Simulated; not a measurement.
# The cost of calculations on AlN2H

AlN2H has 4 atoms, and is taken here as neutral and with spin multiplicity 1. A run at the RPA@PBE/cc-pVTZ level (108 basis functions) finished in 22 s, on 1 thread of an AMD EPYC 7R13 (Zen 3). Every run below took under five minutes.

Neighbour distances: Al–N 1.70 to 1.78 Å, N–H 1.01 Å. Single points, run with an electronic-structure code.

| Method | Basis | Energy (hartree) | Correlation energy (hartree) | Wall time | Hardware | Notes |
| --- | --- | --- | --- | --- | --- | --- |
| PBE | cc-pVTZ (108 functions) | −352.15684 | – | 17 s | 1 thread, AMD EPYC 7R13 (Zen 3) | unrestricted |
| r²SCAN | cc-pVTZ (108 functions) | −352.33316 | – | 26 s | 1 thread, AMD EPYC 7R13 (Zen 3) | unrestricted |
| HF | cc-pVTZ (108 functions) | −351.30631 | – | 24 s | 1 thread, AMD EPYC 7R13 (Zen 3) | unrestricted |
| B3LYP | cc-pVTZ (108 functions) | −352.43535 | – | 19 s | 1 thread, AMD EPYC 7R13 (Zen 3) | unrestricted |
| PBE0 | cc-pVTZ (108 functions) | −352.16416 | – | 19 s | 1 thread, AMD EPYC 7R13 (Zen 3) | unrestricted |
| ωB97M-V | cc-pVTZ (108 functions) | −352.34732 | – | 72 s | 1 thread, AMD EPYC 7R13 (Zen 3) | unrestricted |
| B2PLYP | cc-pVTZ (108 functions) | −352.21050 | – | 54 s | 1 thread, AMD EPYC 7R13 (Zen 3) | 7 frozen orbitals; unrestricted |
| MP2 | cc-pVDZ (51 functions) | −351.53492 | −0.35751 | 1.2 s | 1 thread, Arm Neoverse V2 | 7 frozen orbitals |
| RPA@PBE | cc-pVTZ (108 functions) | −351.98225 | −0.75354 | 22 s | 1 thread, AMD EPYC 7R13 (Zen 3) | 7 frozen orbitals; unrestricted |

No ratio to PBE/cc-pVTZ is drawn for the higher levels, because of different hardware or settings or searches for a lower state. ⟨S²⟩ of the unrestricted determinant reaches 1.62, against 0.00 for a pure spin state.

The RPA@PBE/cc-pVTZ run was launched with `dft run in.yaml --threads 1 --pin off --events-out ev --progress --plain --max-ram 4096MiB --backend cpu`.

Times are wall-clock times, each measured once on a host shared with other jobs, which makes it rough. The program was a development build of December 2026, and later builds may differ in speed. Unless noted, its times include a search for a lower state from other starts. The results hold for the settings shown, and need not be converged.
